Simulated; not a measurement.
# The cost of calculations on C4H6FNSi

C4H6FNSi (SMILES NC1=CC(F)=C[SiH2]1) has 13 atoms, and is taken here as neutral and with spin multiplicity 1. A run at the r²SCAN-D4/def2-SVP level (132 basis functions) took 2.9 s, on 2 threads of an Intel Xeon Platinum 8375C (Ice Lake). Every run below took under ten seconds.

Neighbour distances include: Si–C 1.86 to 1.91 Å, C–F 1.35 Å, C–N 1.36 Å, C–C 1.34 to 1.44 Å. Single points, computed with an electronic-structure code. Hardware for each run: 2 threads of an Intel Xeon Platinum 8375C (Ice Lake).
- r²SCAN-D4 (def2-SVP, 132 functions; no search from other starts): 2.9 s; energy −599.57557 hartree, HOMO–LUMO gap 3.11 eV
- HF (STO-3G, 45 functions): 0.49 s; energy −590.43983 hartree

No ratio is drawn from the two times, since the runs differ in settings.

The r²SCAN-D4/def2-SVP run was launched with `dft run input.yaml --threads 2 --pin off --max-ram 5220MiB --events-out events.jsonl --progress --plain --runs-dir runs`.

Times are wall-clock times, each measured once on a shared host, where other jobs can slow it. The program was a development build of December 2026, and later builds may differ in speed. Unless noted, its times include a search for a lower state from other starts. Results belong to these settings; their convergence is not shown here.
